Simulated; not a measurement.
C4H4ClF3S at 3 levels of theory: results, times and hardware

C4H4ClF3S (SMILES CSC(Cl)=CC(F)(F)F) has 13 atoms, and is taken here as neutral and with spin multiplicity 1. A run at the CCSD(T)/def2-SVP level (154 basis functions) finished in 63 s, on 4 threads of an Arm Neoverse V1. Every run below took under five minutes.

Neighbour distances include: C–Cl 1.75 Å, C–S 1.76 to 1.82 Å, C–F 1.35 to 1.36 Å, C–C 1.36 to 1.50 Å. Single points, run with an electronic-structure code. Each run used 4 threads of an Arm Neoverse V1.

Method   Basis                       Energy (hartree)  Correlation energy (hartree)  Wall time  Notes
MP2      def2-TZVPP (357 functions)  −1311.09175       −1.75916                      15 s       17 frozen orbitals
CCSD(T)  def2-SVP (154 functions)    −1309.93766       −1.45119                      63 s       17 frozen orbitals

No ratio is drawn from the two times, since the runs differ in settings.

Another geometry was used too. Neighbour distances include: C–Cl 1.72 Å, C–S 1.75 to 1.82 Å, C–F 1.34 to 1.35 Å, C–C 1.34 to 1.49 Å. Single point, computed with an electronic-structure code. Settings: def2-SVP (154 functions); no search from other starts. r²SCAN-D4 took 2.5 s on 4 threads of an Arm Neoverse V1. Result: energy −1311.85639 hartree.

The CCSD(T)/def2-SVP run was launched with:
    dft run input.yaml --threads 4 --pin off --max-ram 7830MiB --events-out events.jsonl --progress --plain --runs-dir runs

Each time is the wall time of a single run on a shared host, where other jobs can slow it. The times of the program are those of a development build of December 2026. Unless noted, its times include a search for a lower state from other starts. The results hold for the settings shown, and need not be converged.
